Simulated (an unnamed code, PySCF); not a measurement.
What CCSD(T) cost for C8H6S

C8H6S (SMILES c1ccc2sccc2c1) has 15 atoms, and is taken here as neutral and with spin multiplicity 1. A run at the CCSD(T)/def2-TZVPP level (374 basis functions) took 29 s in the unnamed code, on one NVIDIA H100 GPU and 2 threads of an AMD EPYC 7R13 (Zen 3).

Neighbour distances: C–S 1.72 to 1.73 Å, C–C 1.35 to 1.43 Å, C–H 1.08 Å. Single points, run with the unnamed code. Each run used one NVIDIA H100 GPU and 2 threads of an AMD EPYC 7R13 (Zen 3).

Method     Basis                       Energy (hartree)  Correlation energy (hartree)  HOMO–LUMO gap (eV)  Dipole (D)  Wall time  Notes
BLYP-D4    def2-TZVPP (374 functions)  −706.69331        –                             3.77                –           11 s
revPBE-D4  def2-TZVPP (374 functions)  −706.68967        –                             3.80                –           11 s
B97M-V     def2-TZVPP (374 functions)  −706.70890        –                             4.14                –           11 s
r²SCAN-D4  def2-TZVPP (374 functions)  −706.58657        –                             4.07                0.59        12 s       also forces
BHLYP-D4   def2-TZVPP (374 functions)  −706.61098        –                             7.26                –           13 s
HSE06-D4   def2-TZVPP (374 functions)  −706.26840        –                             4.78                –           13 s
PBE0-D4    def2-TZVPP (374 functions)  −706.29388        –                             5.53                –           14 s
PBE-QIDH   def2-TZVPP (374 functions)  −706.13843        –                             –                   –           11 s       13 frozen orbitals
MP2        def2-QZVPP (706 functions)  −705.63206        −1.51907                      –                   –           20 s       13 frozen orbitals
RPA@PBE    def2-TZVPP (374 functions)  −706.24766        −2.24009                      –                   –           12 s       13 frozen orbitals
CCSD(T)    def2-TZVPP (374 functions)  −705.62235        −1.53293                      –                   –           29 s       13 frozen orbitals

No ratio to BLYP-D4/def2-TZVPP is drawn for the higher levels, because of different settings or a GPU on a shared host. A busy host probably lengthened several of these runs.

Neighbour distances: C–S 1.72 to 1.73 Å, C–C 1.35 to 1.43 Å, C–H 1.08 Å. Single points, computed with PySCF 2.14.0. Settings: def2-SVP (160 functions).

Method  Energy (hartree)  HOMO–LUMO gap (eV)  Dipole (D)
PBE     −705.74741        3.83                0.47
r²SCAN  −706.10494        4.12                0.57
B3LYP   −706.32547        5.23                0.49

The CCSD(T)/def2-TZVPP run was launched with:
    dft run in.yaml --threads 2 --pin off --events-out ev --progress --plain --max-ram 32768MiB --backend cuda --devices 0, --max-vram 18GiB

Each time is the wall time of a single run on a shared host, where other jobs can slow it. Other jobs may have used the GPU too. The unnamed code was a development build of December 2026, and later builds may differ in speed. Unless noted, its times include a search for a lower state from other starts. The results hold for the settings shown, and need not be converged.
